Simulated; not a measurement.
# How long does PBE0 take for Sn2O6?

Sn2O6 has 8 atoms, and is taken here as neutral and with spin multiplicity 3, which need not be its ground state. A run at the PBE0-D4/def2-TZVP level (286 basis functions) needed 30 s, on 4 threads of an Arm Neoverse V1.

Neighbour distances: Sn–Sn 3.14 Å, Sn–O 2.01 to 2.35 Å, O–O 1.42 to 1.43 Å. Single points, computed with an electronic-structure code. Settings: def2-TZVP (286 functions); unrestricted; no search from other starts; core potential. Each one ran with 4 threads of an Arm Neoverse V1.

| Method | Energy (hartree) | Wall time | Notes |
| --- | --- | --- | --- |
| PBE-D4 | −879.43216 | 12 s | started from an earlier run |
| r²SCAN-D4 | −879.79224 | 27 s | started from an earlier run |
| PBE0-D4 | −879.35784 | 30 s |  |

No ratio to PBE-D4 is drawn for r²SCAN-D4 or PBE0-D4, because of different settings or a start from an earlier run.

The PBE0-D4 run was launched with `dft run in.yaml --threads 4 --pin off --events-out ev --progress --plain --max-ram 8704MiB`.

Each time is the wall time of a single run on a host shared with other jobs, which makes it rough. The times of the program are those of a development build of December 2026. Results belong to these settings; their convergence is not shown here.
